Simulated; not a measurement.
The cost of calculations on SiPH4F

SiPH4F (SMILES F[SiH-][PH3+]) has 7 atoms, and is taken here as neutral and with spin multiplicity 1. A run at the r²SCAN-D4/def2-SVP level (70 basis functions) took 0.99 s, on 1 thread of an Intel Xeon 6975P-C (Granite Rapids).

Neighbour distances: Si–P 2.34 Å, Si–F 1.64 Å, P–H 1.38 to 1.42 Å, Si–H 1.49 Å. Single points, run with an electronic-structure code. Each one ran with 1 thread of an Intel Xeon 6975P-C (Granite Rapids).

Method     Basis                    Energy (hartree)  HOMO–LUMO gap (eV)  Wall time  Notes
r²SCAN-D4  def2-SVP (70 functions)  −732.69454        3.06                0.99 s     no search from other starts
HF         STO-3G (27 functions)    −722.80425        –                   0.16 s

No cost ratio is given, since the runs differ in settings.

The r²SCAN-D4/def2-SVP run was launched with:
    dft run input.yaml --threads 1 --pin off --max-ram 2610MiB --events-out events.jsonl --progress --plain --runs-dir runs

Each time is the wall time of a single run on a host shared with other jobs, which makes it rough. The program was a development build of December 2026, and later builds may differ in speed. Unless noted, its times include a search for a lower state from other starts. The results hold for the settings shown, and need not be converged.
